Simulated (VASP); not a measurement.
# Cs2TlBr6: results and run times by method

The system is a crystal of composition Cs2TlBr6. A run at the r²SCAN level (9 atoms, 6×6×6 k mesh) needed 13 min in VASP, with 1 MPI rank on an Intel Xeon.

Cell: 9 atoms, space group Fm-3m, edges of 7.677 Å, angles of 60°, 35.55 Å³ per atom. Single point with forces and stress, run with VASP 6.6.1. Settings: plane waves to 550 eV with PAW (Br, Cs_sv, Tl_d); a 6×6×6 k mesh; no spin polarisation. r²SCAN took 13 min with 1 MPI rank on an Intel Xeon. Result: no gap, pressure 4.6 GPa, largest force 1.867 eV/Å.

The forces show that the atoms are well away from equilibrium. The time of r²SCAN includes a first step with PBE, which took 3.3 min.

Another cell: 9 atoms, space group Fm-3m, edges of 7.589 Å, angles of 60°, 34.34 Å³ per atom. Single point with forces and stress, computed with VASP 6.6.1. Settings: plane waves to 500 eV with PAW (Br, Cs_sv, Tl_d); a 6×6×6 k mesh; no spin polarisation. PBE took 2.6 min with 1 MPI rank on an Intel Xeon Platinum 8559C (Emerald Rapids). Result: no gap, pressure 5.3 GPa, largest force 1.616 eV/Å.

The forces show that the atoms are well away from equilibrium.

Each step of the r²SCAN run was launched with `mpirun -np 1 vasp_std > vasp.out`.

Each time is the wall time of a single run on a shared host, where other jobs can slow it. Results belong to these settings; their convergence is not shown here.
